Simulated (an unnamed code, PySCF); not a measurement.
# The cost of calculations on C3H7BClN

C3H7BClN (SMILES CC#[N+][BH-](C)Cl) has 13 atoms, and is taken here as neutral and with spin multiplicity 1. An NMR calculation at the PBE0/pcSseg-1 level (144 basis functions) needed 13 s in PySCF, on 1 thread of an Arm Neoverse V1.

Neighbour distances include: B–Cl 1.87 Å, C–N 1.15 Å, C–C 1.42 Å, B–N 1.49 Å. NMR calculations with field gradients, run with PySCF 2.14.0 (with in-house routines). Settings: density fitting. Each run used 1 thread of an Arm Neoverse V1.
- KT3 (def2-SVPD, 183 functions; also a triplet excitation): 31 s; mean C shielding 153.2 ppm, mean H shielding 30.33 ppm, HOMO–LUMO gap 3.80 eV
- PBE0 (pcSseg-1, 144 functions; continuum solvent, chloroform): 13 s; mean C shielding 139.7 ppm, mean H shielding 30.06 ppm, HOMO–LUMO gap 6.76 eV

No ratio is drawn from the two times, since the runs differ in settings.

Neighbour distances include: B–Cl 1.87 Å, C–N 1.15 Å, C–C 1.42 Å, B–N 1.49 Å. Single point, computed with the unnamed code. Settings: def2-SVP (123 functions); no search from other starts. r²SCAN-D4 result: energy −657.92349 hartree.

The r²SCAN-D4/def2-SVP run was launched with `dft run input.yaml --threads 2 --pin off --max-ram 4350MiB --events-out events.jsonl --progress --plain --runs-dir runs`.

Times are wall-clock times, each measured once on a shared host, where other jobs can slow it. The unnamed code was a development build of December 2026. The results hold for the settings shown, and need not be converged.
